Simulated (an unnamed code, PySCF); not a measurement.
C8H6S at 4 levels of theory: results, times and hardware

C8H6S (SMILES C#Cc1cccc(S)c1) has 15 atoms, and is taken here as neutral and with spin multiplicity 1. A run at the CCSD(T)/def2-SVP level (160 basis functions) finished in 4.3 min in the unnamed code, on 2 threads of an AMD EPYC (Zen 3).

Neighbour distances: C–S 1.78 Å, C–C 1.23 to 1.43 Å, S–H 1.36 Å, C–H 1.08 to 1.10 Å. Single points, run with the unnamed code. Hardware for each run: 2 threads of an AMD EPYC (Zen 3).

Method   Basis                       Energy (hartree)  Correlation energy (hartree)  Wall time  Notes
MP2      def2-TZVPP (374 functions)  −705.43601        −1.41889                      93 s       13 frozen orbitals
CCSD(T)  def2-SVP (160 functions)    −704.81396        −1.26792                      4.3 min    13 frozen orbitals

No cost ratio is given, since the runs differ in settings.

Another geometry was used too. Neighbour distances: C–S 1.77 Å, C–C 1.20 to 1.42 Å, S–H 1.33 Å, C–H 1.05 to 1.08 Å. NMR calculation with field gradients, computed with PySCF 2.14.0 (with in-house routines). Settings: pcSseg-1 (190 functions); density fitting; PBE0. Result: mean C shielding 64.0 ppm, mean H shielding 25.68 ppm, HOMO–LUMO gap 5.36 eV.

Neighbour distances: C–S 1.77 Å, C–C 1.20 to 1.42 Å, S–H 1.33 Å, C–H 1.05 to 1.08 Å. Single point, run with the unnamed code. Settings: def2-SVP (160 functions); no search from other starts. r²SCAN-D4 took 2.0 s on 4 threads of an Arm Neoverse V2. Result: energy −706.02702 hartree.

The CCSD(T)/def2-SVP run was launched with:
    dft run input.yaml --threads 2 --pin off --max-ram 5220MiB --events-out events.jsonl --progress --plain --runs-dir runs

Each time is the wall time of a single run on a shared host, where other jobs can slow it. The times of the unnamed code are those of a development build of December 2026. Unless noted, its times include a search for a lower state from other starts. The results hold for the settings shown, and need not be converged.
